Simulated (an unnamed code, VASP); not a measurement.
# Timings for Mg7Zn3O10: PBEsol, HSE06 and more

The system is an interface cell of composition Mg7Zn3O10. A run at the HSE06 level (20 atoms, 4×4×1 k mesh) needed 26 min in VASP, on one NVIDIA H100 GPU and 4 MPI ranks on an AMD EPYC 7R13 (Zen 3).

Cell: 20 atoms, edges of 3.302, 3.302 and 25.245 Å, angles of 90°, 90° and 120°. Single points with forces and stress, computed with VASP 6.6.1. Settings: plane waves to 520 eV with PAW (Mg, O, Zn); no spin polarisation.

| Method | k mesh | Gap (eV) | Largest force (eV/Å) | Wall time | Hardware | Notes |
| --- | --- | --- | --- | --- | --- | --- |
| PBEsol | 6×6×1 | 1.49 | 0.059 | 3.8 min | 1 MPI rank, Intel Xeon (Emerald Rapids) |  |
| HSE06 | 4×4×1 | 3.23 | 0.178 | 26 min | 1 × NVIDIA H100 + 4 MPI ranks, AMD EPYC 7R13 (Zen 3) | PRECFOCK = Fast |

No cost ratio is given, since the runs differ in hardware and settings. The time of HSE06 includes a first step with PBE, which took 31 s. A busy host probably lengthened the run of HSE06.

Another structure of this composition: 20 atoms, edges of 3.016, 3.016 and 21.027 Å, angles of 90°. Single points with forces, populations and analysis of states, run with the unnamed code. Settings: a 4×4×1 k mesh; no spin polarisation. Hardware for each run: 7 threads of an Arm Neoverse V2.

| Method | Basis | Gap (eV) | Largest force (eV/Å) |
| --- | --- | --- | --- |
| r²SCAN | PAW, 500 eV | 2.69 | 0.056 |
| HSE06 | PAW, 420 eV | 3.86 | 0.071 |

Each step of the HSE06 (VASP) run was launched with `mpirun -np 4 vasp_std > vasp.out`.

Each time is the wall time of a single run on a host shared with other jobs, which makes it rough. Other jobs may have used the GPU too. The unnamed code was a development build of December 2026. Gaps lie between the cell's highest filled and lowest empty level on the k mesh. Results belong to these settings; their convergence is not shown here.
